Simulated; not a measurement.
# What PBE and CCSD(T) cost for CH2FTe

CH2FTe has 5 atoms, and is taken here with a charge of −1 and with spin multiplicity 1. A run at the CCSD(T)/def2-TZVPPD level (170 basis functions) needed 68 s, on 2 threads of an Arm Neoverse V1. Every run below took under five minutes.

Neighbour distances: C–Te 1.97 Å, C–H 1.09 to 1.22 Å. No bond of normal length joins F and CH2Te, which come within 1.34 Å. Single points, computed with an electronic-structure code. Settings: def2-TZVPPD (170 functions); core potential. Hardware for each run: 2 threads of an Arm Neoverse V1.

| Method | Energy (hartree) | Correlation energy (hartree) | HOMO–LUMO gap (eV) | Wall time | Notes |
| --- | --- | --- | --- | --- | --- |
| PBE-D4 | −407.08372 | – | – | 2.1 s |  |
| r²SCAN-D4 | −407.26491 | – | – | 4.4 s |  |
| B3LYP-D4 | −407.33013 | – | – | 2.9 s |  |
| PBE0-D4 | −407.09171 | – | 2.86 | 2.3 s |  |
| ωB97M-V | −407.14763 | – | – | 9.0 s |  |
| CCSD(T) | −406.41698 | −0.93471 | – | 68 s | 6 frozen orbitals |

With matching settings and hardware, r²SCAN-D4 took about 2.1 times as long as PBE-D4, ωB97M-V about 4.4 times and CCSD(T) about 33 times.

The CCSD(T) run was launched with `dft run in.yaml --threads 2 --pin off --events-out ev --progress --plain --max-ram 4352MiB`.

Times are wall-clock times, each measured once on a host shared with other jobs, which makes it rough. The times of the program are those of a development build of December 2026. Unless noted, its times include a search for a lower state from other starts. Results belong to these settings; their convergence is not shown here.
